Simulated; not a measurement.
# Timings for VGa34N36: PBE and r²SCAN

The system is a supercell of composition VGa34N36. A run at the r²SCAN level (71 atoms, 2×2×2 shifted k mesh) took 15 s, on one NVIDIA H100 GPU and 4 threads of an AMD EPYC 7R13 (Zen 3). Every run below took under a minute.

Cell: 71 atoms, edges of 9.656, 9.656 and 10.487 Å, angles of 90°, 90° and 120°, 11.93 Å³ per atom. Single points with forces, run with an electronic-structure code. Settings: a 2×2×2 shifted k mesh; spin-polarised; total moment held. Each run used one NVIDIA H100 GPU and 4 threads of an AMD EPYC 7R13 (Zen 3).

| Method | Basis | Gap (eV) | Largest force (eV/Å) | Net moment (μB) | Wall time | Notes |
| --- | --- | --- | --- | --- | --- | --- |
| PBE | PAW (an earlier set), 420 eV | 0.20 | 0.219 | 1.00 | 31 s | started from an earlier run; also populations, field gradients and analysis of states |
| r²SCAN | PAW (an earlier set), 500 eV | 0.23 | 0.300 | 1.00 | 15 s |  |

No ratio is drawn from the two times, since the runs differ in settings.

Times are wall-clock times, each measured once on a host shared with other jobs, which makes it rough. Other jobs may have used the GPU too. The times of the program are those of a development build of December 2026. With spin, its times can include a search for a lower state. Gaps lie between the cell's highest filled and lowest empty level on the k mesh. Some runs may not have reached the lowest state. Results belong to these settings; their convergence is not shown here.
